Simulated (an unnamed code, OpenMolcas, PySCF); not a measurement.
SiH4S at 15 levels of theory: results, times and hardware

SiH4S has 6 atoms, and is taken here with a charge of +1 and with spin multiplicity 2. A run at the CCSD(T)/def2-TZVPP level (140 basis functions) finished in the unnamed code, on 2 threads of an Intel Xeon at 2.5 GHz, building on an earlier run.

Neighbour distances: Si–S 2.15 Å, S–H 1.33 Å, Si–H 1.45 to 1.46 Å. Single points, run with PySCF 2.14.0. Settings: STO-6G (22 functions); unrestricted. Each run used 1 thread of an Intel Xeon 6975P-C (Granite Rapids).

Method   Energy (hartree)  Correlation energy (hartree)  Wall time  Notes
PBE      −687.03673        –                             7.2 s
SVWN5    −684.72177        –                             3.9 s
r²SCAN   −687.35801        –                             9.9 s
B3LYP    −687.39908        –                             6.9 s
M06-2X   −687.30466        –                             9.0 s
PBE0     −687.13114        –                             6.0 s
B2PLYP   −687.07354        –                             6.9 s      10 frozen orbitals
MP2      −686.25269        −0.05952                      1.1 s      10 frozen orbitals
CISD     −686.27745        −0.08428                      1.1 s      10 frozen orbitals
CCSD(T)  −686.28214        −0.08896                      1.1 s      10 frozen orbitals
CCSDT    −686.28241        −0.08923                      1.9 s      10 frozen orbitals

On like hardware and at like settings, r²SCAN took about 1.4 times as long as PBE, PBE0 about 0.83 times and B2PLYP about as long. A ratio under one can come from fewer iterations or a quieter host. No ratio to PBE is drawn for some of the others, because of a very short run. CCSDT lies 0.27 millihartree below CCSD(T).

The geometry is the same as above. Single points, run with OpenMolcas 26.06. Settings: STO-3G (22 functions). Each run used 1 thread of an Arm Neoverse V1.

Method   Energy (hartree)  Notes
PBE      −681.70874        unrestricted
r²SCAN   −682.02619        unrestricted
HF       −680.90483        unrestricted
B3LYP    −682.07206        unrestricted
CCSD(T)  −680.99335        10 frozen orbitals; restricted open-shell

Another geometry was used too. Neighbour distances: Si–S 2.15 Å, S–H 1.35 Å, Si–H 1.49 to 1.50 Å. Single points, computed with the unnamed code. Settings: unrestricted; no search from other starts; started from an earlier run. Each run used 2 threads of an Intel Xeon at 2.5 GHz.

Method     Basis                       Energy (hartree)  Correlation energy (hartree)  Notes
PBE-D4     def2-TZVP (98 functions)    −689.44171        –
r²SCAN-D4  def2-TZVP (98 functions)    −689.71092        –
HF         def2-TZVP (98 functions)    −688.51038        –
B3LYP-D4   def2-TZVP (98 functions)    −689.81411        –
CCSD(T)    def2-TZVPP (140 functions)  −688.84068        −0.32911                      10 frozen orbitals

No ratio to PBE-D4/def2-TZVP is drawn for r²SCAN-D4/def2-TZVP, B3LYP-D4/def2-TZVP or CCSD(T)/def2-TZVPP, because of different settings or a start from an earlier run.

The CCSD(T)/def2-TZVPP run was launched with:
    dft run in.yaml --threads 2 --pin off --events-out ev --progress --plain --max-ram 4352MiB

Times are wall-clock times, each measured once on a shared host, where other jobs can slow it. The unnamed code was a development build of December 2026. Results belong to these settings; their convergence is not shown here.
